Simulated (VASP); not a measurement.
# Timings for LaMn3: PBE and r²SCAN

The system is a crystal of composition LaMn3. A run at the r²SCAN level (4 atoms, 8×8×8 k mesh) took 5.3 min in VASP, with 1 MPI rank on an Intel Xeon.

Cell: 4 atoms, space group Pm-3m, edges of 4.165 Å, angles of 90°, 18.06 Å³ per atom. Single points with populations, run with VASP 6.6.1. Settings: plane waves to 520 eV with PAW (La, Mn_pv); spin-polarised.
- PBE (8×8×8 shifted mesh): 57 s with 1 MPI rank on an Intel Xeon 6975P-C (Granite Rapids); no gap, pressure 0.4 GPa, net moment 9.50 μB
- r²SCAN (8×8×8 mesh): 5.3 min with 1 MPI rank on an Intel Xeon; no gap, pressure 3.4 GPa, net moment 9.77 μB

No ratio is drawn from the two times, since the runs differ in hardware and settings. The time of r²SCAN includes a first step with PBE, which took 1.8 min.

Each step of the r²SCAN run was launched with `mpirun -np 1 vasp_std > vasp.out`.

Times are wall-clock times, each measured once on a host shared with other jobs, which makes it rough. Results belong to these settings; their convergence is not shown here.
